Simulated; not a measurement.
# B6Si at 2 levels of theory: results, times and hardware

The system is a crystal of composition B6Si. A run at the r²SCAN level (7 atoms, 6×6×6 k mesh) needed 2.4 min, on 1 thread of an Intel Xeon at 2.7 GHz. Every run below took under five minutes.

Cell: 7 atoms, space group R3m, edges of 4.199 Å, angles of 88.3°, 10.56 Å³ per atom. Single points with forces and stress, run with an electronic-structure code. Settings: a 6×6×6 k mesh; no spin polarisation. Each run used 1 thread of an Intel Xeon at 2.7 GHz.

| Method | Basis | Gap (eV) | Pressure (GPa) | Largest force (eV/Å) | Wall time | Notes |
| --- | --- | --- | --- | --- | --- | --- |
| PBE | PAW, 420 eV | none | 0.0 | 0.014 | 3.2 s |  |
| r²SCAN | PAW, 500 eV | none | −1.2 | 0.287 | 2.4 min | also bands on a path, DOS, Bader charges, populations and fields on a grid |

No ratio is drawn from the two times, since the runs differ in settings.

The r²SCAN run was launched with `dft run input.yaml --threads 1 --pin off --max-ram 2560MiB --backend cpu --events-out ev --progress --plain --runs-dir out`.

Times are wall-clock times, each measured once on a host shared with other jobs, which makes it rough. The program was a development build of December 2026, and later builds may differ in speed. Results belong to these settings; their convergence is not shown here.
